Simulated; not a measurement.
# C10H19N at 8 levels of theory: results, times and hardware

C10H19N (SMILES CCCCCCCCCC#N) has 30 atoms, and is taken here as neutral and with spin multiplicity 1. A run at the CCSD(T)/def2-TZVPP level (607 basis functions) took 11 min, on one NVIDIA H100 GPU and 4 threads of an AMD EPYC 7R13 (Zen 3).

Neighbour distances: C–N 1.15 Å, C–C 1.45 to 1.53 Å, C–H 1.09 to 1.10 Å. Single points, run with an electronic-structure code. Hardware for each run: one NVIDIA H100 GPU and 4 threads of an AMD EPYC 7R13 (Zen 3).

| Method | Basis | Energy (hartree) | Correlation energy (hartree) | HOMO–LUMO gap (eV) | Dipole (D) | Wall time | Notes |
| --- | --- | --- | --- | --- | --- | --- | --- |
| PBE-D4 | def2-TZVPP (607 functions) | −446.81641 | – | 6.97 | 4.18 | 17 s | also forces |
| r²SCAN-D4 | def2-TZVPP (607 functions) | −447.14157 | – | 7.62 | 4.30 | 21 s | also forces |
| B3LYP-D4 | def2-TZVPP (607 functions) | −447.47141 | – | 8.76 | 4.24 | 32 s | also forces |
| PBE0-D4 | def2-TZVPP (607 functions) | −446.88491 | – | 9.23 | – | 19 s |  |
| ωB97X-V | def2-TZVPP (607 functions) | −447.29677 | – | 13.56 | – | 17 s |  |
| B2PLYP | def2-TZVPP (607 functions) | −446.99691 | – | – | – | 19 s | 11 frozen orbitals |
| MP2 | def2-QZVPP (1197 functions) | −446.40431 | −2.03288 | – | – | 41 s | 11 frozen orbitals |
| CCSD(T) | def2-TZVPP (607 functions) | −446.44574 | −2.09422 | – | – | 11 min | 11 frozen orbitals |

No ratio to PBE-D4/def2-TZVPP is drawn for the higher levels, because of different settings or a GPU on a shared host.

The CCSD(T)/def2-TZVPP run was launched with `dft run in.yaml --threads 4 --pin off --events-out ev --progress --plain --max-ram 66560MiB --backend cuda --devices 0, --max-vram 37GiB`.

Times are wall-clock times, each measured once on a host shared with other jobs, which makes it rough. Other jobs may have used the GPU too. The program was a development build of December 2026, and later builds may differ in speed. Unless noted, its times include a search for a lower state from other starts. Results belong to these settings; their convergence is not shown here.
